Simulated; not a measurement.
CH3F3SSn: results and run times by method

CH3F3SSn (SMILES [CH3][Sn]([F])([F])[S]F) has 9 atoms, and is taken here as neutral and with spin multiplicity 1. A run at the r²SCAN-D4/def2-SVP level (115 basis functions) needed 1.4 s, on 2 threads of an AMD EPYC 9B14 (Zen 4). Every run below took under ten seconds.

Neighbour distances include: Sn–S 2.48 Å, Sn–F 2.01 Å, Sn–C 2.23 Å, S–F 1.63 Å. Single points, run with an electronic-structure code. Hardware for each run: 2 threads of an AMD EPYC 9B14 (Zen 4).

Method     Basis                     Energy (hartree)  HOMO–LUMO gap (eV)  Wall time  Notes
r²SCAN-D4  def2-SVP (115 functions)  −951.46917        3.42                1.4 s      no search from other starts; core potential
HF         STO-3G (59 functions)     −6689.73901       –                   0.81 s

No cost ratio is given, since the runs differ in settings.

The r²SCAN-D4/def2-SVP run was launched with:
    dft run input.yaml --threads 2 --pin off --max-ram 5220MiB --events-out events.jsonl --progress --plain --runs-dir runs

Times are wall-clock times, each measured once on a host shared with other jobs, which makes it rough. The times of the program are those of a development build of December 2026. Unless noted, its times include a search for a lower state from other starts. Results belong to these settings; their convergence is not shown here.
